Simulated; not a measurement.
# How long does HSE06 take for LaCu31O16?

The system is a supercell of composition LaCu31O16. A run at the HSE06 level (48 atoms, 1×1×1 shifted k mesh) finished in 7.2 min, on 8 threads of an AMD EPYC 7R43 (Zen 3). Every run below took under ten minutes.

Cell: 48 atoms, edges of 8.445 Å, angles of 90°, 12.55 Å³ per atom. Single point with forces, populations and analysis of states, run with an electronic-structure code. Settings: plane waves to 420 eV with PAW; a 1×1×1 shifted k mesh; no spin polarisation; symmetry off. HSE06 took 7.2 min on 8 threads of an AMD EPYC 7R43 (Zen 3). Result: gap 0.78 eV, largest force 0.299 eV/Å.

At one k point in this cell, the results of HSE06 may be off.

Starting cell: 48 atoms, edges of 8.445 Å, angles of 90°, 12.55 Å³ per atom. Its atoms' positions may differ from those above. Relaxation of the atoms, run with an electronic-structure code. Further output: populations. Settings: plane waves to 420 eV with PAW; a 1×1×1 shifted k mesh; no spin polarisation; symmetry off. PBEsol took 3.2 min on 8 threads of an AMD EPYC 7R43 (Zen 3). Result: gap 0.52 eV.

The HSE06 run was launched with `dft run in.yaml --threads 8 --pin off --max-ram 15200MiB --runs-dir r --events-out ev --progress --plain`.

Times are wall-clock times, each measured once on a shared host, where other jobs can slow it. The program was a development build of December 2026, and later builds may differ in speed. Gaps lie between the cell's highest filled and lowest empty level on the k mesh. The 1×1×1 mesh is coarse, and a denser one would cost more. The results hold for the settings shown, and need not be converged.
